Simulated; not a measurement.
# Sn2F3: results and run times by method

Sn2F3 has 5 atoms, and is taken here with a charge of +1 and with spin multiplicity 3, which need not be its ground state. A run at the PBE0-D4/def2-TZVP level (193 basis functions) needed 6.5 s, on 4 threads of an Arm Neoverse V1. Every run below took under ten seconds.

Neighbour distances: Sn–Sn 3.46 Å, Sn–F 1.95 to 2.18 Å. Single points, computed with an electronic-structure code. Settings: def2-TZVP (193 functions); unrestricted; no search from other starts; core potential. Hardware for each run: 4 threads of an Arm Neoverse V1.

| Method | Energy (hartree) | Wall time | Notes |
| --- | --- | --- | --- |
| PBE-D4 | −727.79102 | 3.4 s | started from an earlier run |
| r²SCAN-D4 | −728.10246 | 8.5 s | started from an earlier run |
| PBE0-D4 | −727.77969 | 6.5 s |  |

No ratio to PBE-D4 is drawn for r²SCAN-D4 or PBE0-D4, because of different settings or a start from an earlier run.

The PBE0-D4 run was launched with `dft run in.yaml --threads 4 --pin off --events-out ev --progress --plain --max-ram 4787MiB`.

Each time is the wall time of a single run on a shared host, where other jobs can slow it. The times of the program are those of a development build of December 2026. Results belong to these settings; their convergence is not shown here.
